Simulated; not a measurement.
How long does r²SCAN take for ScAlN2?

The system is a crystal of composition ScAlN2. A run at the r²SCAN level (16 atoms, 4×4×6 k mesh) needed 36 s, on 1 thread of an Intel Xeon 6975P-C (Granite Rapids). Every run below took under a minute.

Cell: 16 atoms, space group Pna2_1, edges of 5.782, 6.781 and 5.036 Å, angles of 90°, 12.34 Å³ per atom. Single points, computed with an electronic-structure code. Settings: a 4×4×6 k mesh; no spin polarisation. Each run used 1 thread of an Intel Xeon 6975P-C (Granite Rapids).

Method  Basis        Gap (eV)  Pressure (GPa)  Largest force (eV/Å)  Wall time  Notes
PBE     PAW, 420 eV  3.06      –               –                     29 s       started from an earlier run; also analysis of states
r²SCAN  PAW, 500 eV  3.48      −2.9            0.144                 36 s       also forces and stress

No cost ratio is given, since the runs differ in settings.

The r²SCAN run was launched with:
    dft run input.yaml --threads 1 --pin off --max-ram 2560MiB --backend cpu --events-out ev --progress --plain --runs-dir out

Each time is the wall time of a single run on a host shared with other jobs, which makes it rough. The times of the program are those of a development build of December 2026. Gaps are read on the k mesh, which can miss the band edges. The results hold for the settings shown, and need not be converged.
